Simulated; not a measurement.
# AlSi6N3H18 at 12 levels of theory: results, times and hardware

AlSi6N3H18 (SMILES [SiH3][N]([SiH3])[Al]([N]([SiH3])[SiH3])[N]([SiH3])[SiH3]) has 28 atoms, and is taken here as neutral and with spin multiplicity 1. A run at the CCSD(T)/def2-TZVPP level (639 basis functions) needed 6.3 min, on one NVIDIA H100 GPU and 4 threads of an AMD EPYC 7R13 (Zen 3). Every run below took under ten minutes.

Neighbour distances: Si–N 1.73 to 1.74 Å, Al–N 1.78 to 1.79 Å, Si–H 1.49 Å. Single points, computed with an electronic-structure code. Hardware for each run: one NVIDIA H100 GPU and 4 threads of an AMD EPYC 7R13 (Zen 3).

| Method | Basis | Energy (hartree) | Correlation energy (hartree) | HOMO–LUMO gap (eV) | Dipole (D) | Wall time | Notes |
| --- | --- | --- | --- | --- | --- | --- | --- |
| LDA | def2-TZVPP (639 functions) | −2145.33916 | – | 4.37 | – | 7.5 s |  |
| BLYP-D4 | def2-TZVPP (639 functions) | −2154.79908 | – | 4.66 | – | 4.6 s |  |
| B97M-V | def2-TZVPP (639 functions) | −2154.31620 | – | 5.08 | – | 7.0 s |  |
| r²SCAN-D4 | def2-TZVPP (639 functions) | −2154.56801 | – | 5.17 | 0.16 | 6.5 s | also forces |
| HF | 6-31++G** (316 functions) | −2149.49333 | – | – | 0.18 | 14 s | also forces |
| CAM-B3LYP-D4 | def2-TZVPP (639 functions) | −2154.84167 | – | 9.05 | – | 6.0 s |  |
| HSE06-D4 | def2-TZVPP (639 functions) | −2153.75031 | – | 5.92 | – | 7.0 s |  |
| PBE0-D4 | def2-TZVPP (639 functions) | −2153.80796 | – | 6.69 | – | 5.5 s |  |
| PBE-QIDH | def2-TZVPP (639 functions) | −2153.17601 | – | – | – | 7.5 s | 38 frozen orbitals |
| MP2 | def2-QZVPP (1201 functions) | −2151.39208 | −1.56977 | – | – | 59 s | 38 frozen orbitals |
| RPA@PBE | def2-TZVPP (639 functions) | −2152.24399 | −2.65067 | – | – | 10 s | 38 frozen orbitals |
| CCSD(T) | def2-TZVPP (639 functions) | −2151.40788 | −1.65751 | – | – | 6.3 min | 38 frozen orbitals |

No ratio to LDA/def2-TZVPP is drawn for the higher levels, because of different settings or a GPU on a shared host.

The CCSD(T)/def2-TZVPP run was launched with `dft run in.yaml --threads 4 --pin off --events-out ev --progress --plain --max-ram 66560MiB --backend cuda --devices 0, --max-vram 37GiB`.

Each time is the wall time of a single run on a host shared with other jobs, which makes it rough. Other jobs may have used the GPU too. The program was a development build of December 2026, and later builds may differ in speed. Unless noted, its times include a search for a lower state from other starts. The results hold for the settings shown, and need not be converged.
